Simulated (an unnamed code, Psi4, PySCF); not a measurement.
How long does DSD-PBEB95 take for SiH3S?

SiH3S (SMILES [SiH2]S) has 5 atoms, and is taken here as neutral and with spin multiplicity 2. A run at the DSD-PBEB95/pcseg-3 level (227 basis functions) finished in 23 s in Psi4, on 1 thread of an Intel Xeon Platinum 8581C (Emerald Rapids).

Neighbour distances: Si–S 2.13 Å, S–H 1.34 Å, Si–H 1.49 Å. Single points, run with the unnamed code. Settings: STO-3G (21 functions); unrestricted. Hardware for each run: 1 thread of an Intel Xeon Platinum 8488C (Sapphire Rapids).

Method    Energy (hartree)  Correlation energy (hartree)  Notes
BLYP      −681.57546        –
PBE       −681.30518        –
r²SCAN    −681.62068        –
HF        −680.47927        –
B3LYP     −681.66430        –
HSE06     −681.39564        –
ωB97M-V   −681.70863        –
B2PLYP    −681.34454        –                             10 frozen orbitals
MP2       −680.53377        −0.05450                      10 frozen orbitals
RPA@PBE   −680.60541        −0.14535                      10 frozen orbitals
CCSD(T)   −680.55988        −0.08061                      10 frozen orbitals
CCSDT     −680.56028        −0.08101                      10 frozen orbitals
CCSDT(Q)  −680.56029        −0.08101                      10 frozen orbitals
CCSDTQ    −680.56029        −0.08101                      10 frozen orbitals
full CI   −680.56028        –                             10 frozen orbitals

No ratio to PBE is drawn for the higher levels, because of different settings or searches for a lower state. CCSDTQ lies 0.41 millihartree below CCSD(T).

The geometry is the same as above. Single points, computed with PySCF 2.14.0. Settings: STO-3G (21 functions); unrestricted. Hardware for each run: 1 thread of an Arm Neoverse V2.

Method   Energy (hartree)  Correlation energy (hartree)  Dipole (D)  Notes
PBE      −681.30518        –                             0.91
r²SCAN   −681.62068        –                             1.02
HF       −680.47927        –                             1.59        also forces
B3LYP    −681.66430        –                             0.98
B2PLYP   −681.34454        –                             –           10 frozen orbitals
MP2      −680.53377        −0.05450                      –           10 frozen orbitals
CISD     −680.55578        −0.07651                      –           10 frozen orbitals
CCSD(T)  −680.55988        −0.08061                      –           10 frozen orbitals
CCSDT    −680.56028        −0.08101                      –           10 frozen orbitals

CCSDT lies 0.40 millihartree below CCSD(T).

The geometry is the same as above. Single points, run with Psi4 1.11. Settings: unrestricted.

Method      Basis                     Energy (hartree)  Dipole (D)  Wall time  Hardware                                              Notes
PBE         def2-TZVP (92 functions)  −689.15540        0.83        31 s       1 thread, Intel Xeon Platinum 8259CL (Cascade Lake)
TPSS        def2-TZVP (92 functions)  −689.53415        0.85        89 s       1 thread, Intel Xeon Platinum 8259CL (Cascade Lake)
B3LYP       6-31G* (42 functions)     −689.45250        1.15        12 s       1 thread, AMD EPYC 7R43 (Zen 3)                       also forces
DSD-PBEB95  pcseg-3 (227 functions)   −689.02496        –           23 s       1 thread, Intel Xeon Platinum 8581C (Emerald Rapids)  10 frozen orbitals; density fitting; density fitting for correlation

On like hardware and at like settings, TPSS/def2-TZVP took about 2.9 times as long as PBE/def2-TZVP. No ratio to PBE/def2-TZVP is drawn for B3LYP/6-31G* or DSD-PBEB95/pcseg-3, since the runs differ in hardware and settings.

The DSD-PBEB95/pcseg-3 run was launched with:
    psi4 -i job.inp -o job.out -n 1

Times are wall-clock times, each measured once on a shared host, where other jobs can slow it. Results belong to these settings; their convergence is not shown here.
